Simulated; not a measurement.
CH4ClSi: results and run times by method

CH4ClSi has 7 atoms, and is taken here with a charge of −1 and with spin multiplicity 1. A run at the CCSD(T)/def2-TZVPPD level (204 basis functions) finished in 53 s, on 2 threads of an Arm Neoverse V1. Every run below took under a minute.

Neighbour distances include: Si–Cl 2.20 Å, Si–C 1.67 Å, Si–H 1.49 Å, C–H 1.09 Å. No bond of normal length joins CH2ClSi and H2, which come within 2.92 Å. Single points, run with an electronic-structure code. Settings: def2-TZVPPD (204 functions). Each run used 2 threads of an Arm Neoverse V1.

Method     Energy (hartree)  Correlation energy (hartree)  HOMO–LUMO gap (eV)  Wall time  Notes
PBE-D4     −789.80956        –                             –                   2.2 s
r²SCAN-D4  −790.11451        –                             –                   4.2 s
B3LYP-D4   −790.24977        –                             –                   3.6 s
PBE0-D4    −789.86930        –                             4.34                3.1 s
ωB97M-V    −790.11875        –                             –                   10 s
CCSD(T)    −789.17470        −0.59860                      –                   53 s       11 frozen orbitals

On like hardware and at like settings, r²SCAN-D4 took about 1.8 times as long as PBE-D4, ωB97M-V about 4.4 times and CCSD(T) about 24 times.

The CCSD(T) run was launched with:
    dft run in.yaml --threads 2 --pin off --events-out ev --progress --plain --max-ram 4352MiB

Each time is the wall time of a single run on a shared host, where other jobs can slow it. The program was a development build of December 2026, and later builds may differ in speed. Unless noted, its times include a search for a lower state from other starts. Results belong to these settings; their convergence is not shown here.
